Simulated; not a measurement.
What r²SCAN and CCSD(T) cost for C4H4BBrO

C4H4BBrO (SMILES Bc1occc1Br) has 11 atoms, and is taken here as neutral and with spin multiplicity 1. A run at the CCSD(T)/def2-SVP level (136 basis functions) finished in 25 s, on 2 threads of an Intel Xeon 6975P-C (Granite Rapids).

Neighbour distances include: C–Br 1.87 Å, C–O 1.34 to 1.40 Å, C–C 1.38 to 1.42 Å, B–C 1.51 Å. Single points, computed with an electronic-structure code. Hardware for each run: 2 threads of an Intel Xeon 6975P-C (Granite Rapids).

Method   Basis                       Energy (hartree)  Correlation energy (hartree)  Wall time  Notes
MP2      def2-TZVPP (290 functions)  −2827.04550       −1.23667                      11 s       15 frozen orbitals
CCSD(T)  def2-SVP (136 functions)    −2826.29297       −1.08652                      25 s       15 frozen orbitals

No ratio is drawn from the two times, since the runs differ in settings.

Another geometry was used too. Neighbour distances include: C–Br 1.87 Å, C–O 1.33 to 1.36 Å, C–C 1.37 to 1.41 Å, B–C 1.52 Å. Single point, computed with an electronic-structure code. Settings: def2-SVP (136 functions); no search from other starts. r²SCAN-D4 took 1.8 s on 2 threads of an Intel Xeon 6975P-C (Granite Rapids). Result: energy −2828.36884 hartree, HOMO–LUMO gap 3.69 eV.

The CCSD(T)/def2-SVP run was launched with:
    dft run input.yaml --threads 2 --pin off --max-ram 5220MiB --events-out events.jsonl --progress --plain --runs-dir runs

Each time is the wall time of a single run on a host shared with other jobs, which makes it rough. The times of the program are those of a development build of December 2026. Unless noted, its times include a search for a lower state from other starts. The results hold for the settings shown, and need not be converged.
